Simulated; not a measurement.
# C2H3NO2: results and run times by method

C2H3NO2 (SMILES OC1(O)C=N1) has 8 atoms, and is taken here as neutral and with spin multiplicity 1. A run at the CCSD(T)/def2-TZVPP level (197 basis functions) needed 37 s, on 2 threads of an Intel Xeon 6975P-C (Granite Rapids). Every run below took under a minute.

Neighbour distances include: C–O 1.36 to 1.38 Å, C–N 1.27 to 1.47 Å, C–C 1.42 Å, O–H 0.96 Å. Single points, computed with an electronic-structure code. Hardware for each run: 2 threads of an Intel Xeon 6975P-C (Granite Rapids).

| Method | Basis | Energy (hartree) | Correlation energy (hartree) | HOMO–LUMO gap (eV) | Dipole (D) | Wall time | Notes |
| --- | --- | --- | --- | --- | --- | --- | --- |
| LDA | def2-TZVPP (197 functions) | −281.04826 | – | 3.60 | – | 0.95 s |  |
| BLYP-D4 | def2-TZVPP (197 functions) | −283.20442 | – | 3.75 | – | 1.3 s |  |
| B97M-V | def2-TZVPP (197 functions) | −283.20281 | – | 4.41 | – | 5.5 s |  |
| r²SCAN-D4 | def2-TZVPP (197 functions) | −283.11052 | – | 4.17 | 1.43 | 3.1 s | also forces |
| HSE06-D4 | def2-TZVPP (197 functions) | −282.93585 | – | 5.50 | – | 2.4 s |  |
| PBE0-D4 | def2-TZVPP (197 functions) | −282.94954 | – | 6.30 | – | 2.1 s |  |
| ωB97X-V | def2-TZVPP (197 functions) | −283.16678 | – | 11.12 | – | 5.5 s |  |
| B2PLYP | def2-TZVPP (197 functions) | −283.05219 | – | – | – | 3.9 s | 5 frozen orbitals |
| MP2 | def2-QZVPP (375 functions) | −282.76241 | −1.05701 | – | – | 15 s | 5 frozen orbitals |
| RPA@PBE | def2-TZVPP (197 functions) | −283.14019 | −1.50072 | – | – | 4.3 s | 5 frozen orbitals |
| CCSD(T) | def2-TZVPP (197 functions) | −282.72936 | −1.03677 | – | – | 37 s | 5 frozen orbitals |

On like hardware and at like settings, B2PLYP/def2-TZVPP took about 3.0 times as long as BLYP-D4/def2-TZVPP, RPA@PBE/def2-TZVPP about 3.3 times and CCSD(T)/def2-TZVPP about 28 times. No ratio to BLYP-D4/def2-TZVPP is drawn for r²SCAN-D4/def2-TZVPP or MP2/def2-QZVPP, since the runs differ in settings.

The CCSD(T)/def2-TZVPP run was launched with `dft run in.yaml --threads 2 --pin off --events-out ev --progress --plain --max-ram 4352MiB`.

Each time is the wall time of a single run on a shared host, where other jobs can slow it. The times of the program are those of a development build of December 2026. Unless noted, its times include a search for a lower state from other starts. Results belong to these settings; their convergence is not shown here.
